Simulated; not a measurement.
# Al4As4H14 at 4 levels of theory: results, times and hardware

Al4As4H14 has 22 atoms, and is taken here as neutral and with spin multiplicity 1. A run at the PBE0-D4/def2-TZVP level (424 basis functions) took 6.0 s, on one NVIDIA H100 GPU and 2 threads of an AMD EPYC 7R13 (Zen 3), building on an earlier run.

Neighbour distances: Al–As 2.49 to 2.58 Å, As–H 1.51 Å, Al–H 1.59 Å. Single points, computed with an electronic-structure code. Settings: no search from other starts. Each one ran with one NVIDIA H100 GPU and 2 threads of an AMD EPYC 7R13 (Zen 3).
- PBE-D4 (def2-TZVP, 424 functions; density fitting; started from an earlier run): 3.4 s; energy −9919.90417 hartree, HOMO–LUMO gap 4.21 eV
- r²SCAN-D4 (def2-TZVP, 424 functions; density fitting; started from an earlier run): 6.5 s; energy −9921.66546 hartree, HOMO–LUMO gap 4.62 eV
- PBE0-D4 (def2-TZVP, 424 functions; density fitting; started from an earlier run; also forces): 6.0 s; energy −9920.28019 hartree, HOMO–LUMO gap 6.01 eV, dipole 4.70 D
- ωB97M-V (STO-3G, 122 functions; also forces): 4.7 s; energy −9809.48413 hartree, dipole 5.80 D

No ratio to PBE-D4/def2-TZVP is drawn for r²SCAN-D4/def2-TZVP, PBE0-D4/def2-TZVP or ωB97M-V/STO-3G, because of different settings or a start from an earlier run.

The PBE0-D4/def2-TZVP run was launched with `dft run in.yaml --threads 2 --pin off --events-out ev --progress --plain --max-ram 32768MiB --backend cuda --devices 0, --max-vram 18GiB`.

Times are wall-clock times, each measured once on a host shared with other jobs, which makes it rough. Other jobs may have used the GPU too. The times of the program are those of a development build of December 2026. Results belong to these settings; their convergence is not shown here.
